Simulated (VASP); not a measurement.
# Lu2ZrO4: results and run times by method

The system is a crystal of composition Lu2ZrO4. A run at the r²SCAN level (7 atoms, 10×8×4 k mesh) finished in 33 min in VASP, with 1 MPI rank on an AMD EPYC (Zen 5).

Cell: 7 atoms, space group Pmm2, edges of 3.193, 4.101 and 7.640 Å, angles of 90°, 14.29 Å³ per atom. Single points with forces and stress, computed with VASP 6.6.1. Settings: a 10×8×4 k mesh; no spin polarisation. Hardware for each run: 1 MPI rank on an AMD EPYC (Zen 5).
- PBE (plane waves to 600 eV with PAW (Lu, O, Zr_sv); also fields on a grid): 9.3 min; no gap, pressure 0.6 GPa, largest force 0.082 eV/Å
- r²SCAN (plane waves to 660 eV with PAW (Lu, O, Zr_sv)): 33 min; no gap, pressure −2.5 GPa, largest force 0.175 eV/Å

No ratio is drawn from the two times, since the runs differ in settings. The time of r²SCAN includes a first step with PBE, which took 8.9 min.

Each step of the r²SCAN run was launched with `mpirun -np 1 vasp_std > vasp.out`.

Times are wall-clock times, each measured once on a host shared with other jobs, which makes it rough. Results belong to these settings; their convergence is not shown here.
